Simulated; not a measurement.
# CHGeN at 10 levels of theory: results, times and hardware

CHGeN has 4 atoms, and is taken here with a charge of +1 and with spin multiplicity 2. A run at the SC-NEVPT2(9,9)/cc-pVDZ level (60 basis functions) finished in 22 s, on 1 thread of an Arm Neoverse V2.

Neighbour distances: Ge–N 1.71 Å, Ge–C 1.76 Å, C–H 1.08 Å. Single points, computed with an electronic-structure code. Settings: cc-pVDZ (60 functions). Each one ran with 1 thread of an Arm Neoverse V2.

| Method | Energy (hartree) | Correlation energy (hartree) | Wall time | Notes |
| --- | --- | --- | --- | --- |
| PBE | −2169.42971 | – | 24 s | unrestricted |
| r²SCAN | −2169.79053 | – | 67 s | unrestricted |
| HF | −2167.73520 | – | 12 s | unrestricted |
| B3LYP | −2169.89175 | – | 18 s | unrestricted |
| PBE0 | −2169.47227 | – | 20 s | unrestricted |
| ωB97M-V | −2169.68942 | – | 65 s | unrestricted |
| B2PLYP | −2169.33427 | – | 24 s | 16 frozen orbitals; unrestricted |
| MP2 | −2167.99926 | −0.26406 | 13 s | 11 frozen orbitals; unrestricted |
| RPA@PBE | −2168.20077 | −0.57159 | 28 s | 16 frozen orbitals; unrestricted |
| SC-NEVPT2(9,9) | −2168.02582 | – | 22 s | frozen core; restricted open-shell |

No ratio to PBE is drawn for the higher levels, because of different settings or searches for a lower state. ⟨S²⟩ of the unrestricted determinant reaches 2.25, against 0.75 for a pure spin state.

The SC-NEVPT2(9,9) run was launched with `dft run in.yaml --threads 1 --pin off --events-out ev --progress --plain --max-ram 2393MiB`.

Times are wall-clock times, each measured once on a shared host, where other jobs can slow it. The program was a development build of December 2026, and later builds may differ in speed. Unless noted, its times include a search for a lower state from other starts. The results hold for the settings shown, and need not be converged.
